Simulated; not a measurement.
# How long does PBE0 take for C8H12Si?

C8H12Si has 21 atoms, and is taken here with a charge of +1 and with spin multiplicity 2. A run at the PBE0-D4/def2-TZVP level (357 basis functions) finished in 27 s, on one NVIDIA H100 GPU and 2 threads of an AMD EPYC 7R13 (Zen 3).

Neighbour distances: Si–C 1.88 Å, C–C 1.34 Å, C–H 1.10 Å. Single points, run with an electronic-structure code. Settings: def2-TZVP (357 functions); unrestricted; no search from other starts. Each one ran with one NVIDIA H100 GPU and 2 threads of an AMD EPYC 7R13 (Zen 3).

| Method | Energy (hartree) | Wall time | Notes |
| --- | --- | --- | --- |
| PBE-D4 | −600.72346 | 17 s | started from an earlier run |
| LC-ωPBE | −600.92137 | 23 s | started from an earlier run |
| PBE0-D4 | −600.77217 | 27 s |  |

No ratio to PBE-D4 is drawn for LC-ωPBE or PBE0-D4, because of different settings or a start from an earlier run. A busy host probably lengthened the runs of PBE-D4, LC-ωPBE and PBE0-D4.

The PBE0-D4 run was launched with `dft run in.yaml --threads 2 --pin off --events-out ev --progress --plain --max-ram 32768MiB --backend cuda --devices 0, --max-vram 18GiB`.

Times are wall-clock times, each measured once on a shared host, where other jobs can slow it. Other jobs may have used the GPU too. The program was a development build of December 2026, and later builds may differ in speed. The results hold for the settings shown, and need not be converged.
